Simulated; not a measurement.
EuHgSn: results and run times by method

The system is a crystal of composition EuHgSn. A relaxation of cell and atoms at the r²SCAN level (6 atoms, 9×9×4 k mesh) needed 4.5 min, on 8 threads of an AMD EPYC 7R43 (Zen 3). Every run below took under five minutes.

Starting cell: 6 atoms, space group P6_3mc, edges of 4.944, 4.944 and 7.957 Å, angles of 90°, 90° and 120°, 28.07 Å³ per atom. Relaxations of cell and atoms, computed with an electronic-structure code. Further output: populations. Settings: a 9×9×4 k mesh; spin-polarised.

Method  Basis        Relaxed volume (Å³/atom)  Gap (eV)  Net moment (μB)  Wall time  Hardware                                              Notes
PBE     PAW, 420 eV  28.19                     none      14.03            79 s       8 threads, Intel Xeon Platinum 8259CL (Cascade Lake)
PBEsol  PAW, 420 eV  26.25                     none      14.01            2.2 min    8 threads, Arm Neoverse V1                            also fields on a grid
r²SCAN  PAW, 500 eV  27.66                     none      14.03            4.5 min    8 threads, AMD EPYC 7R43 (Zen 3)

No ratio to PBE is drawn for r²SCAN, since the runs differ in hardware and settings.

The r²SCAN run was launched with:
    dft run input.yaml --threads 8 --pin off --max-ram 14336MiB --backend cpu --events-out ev --progress --plain --runs-dir out

Times are wall-clock times, each measured once on a host shared with other jobs, which makes it rough. The times of the program are those of a development build of December 2026. Some runs may not have reached the lowest state. Results belong to these settings; their convergence is not shown here.
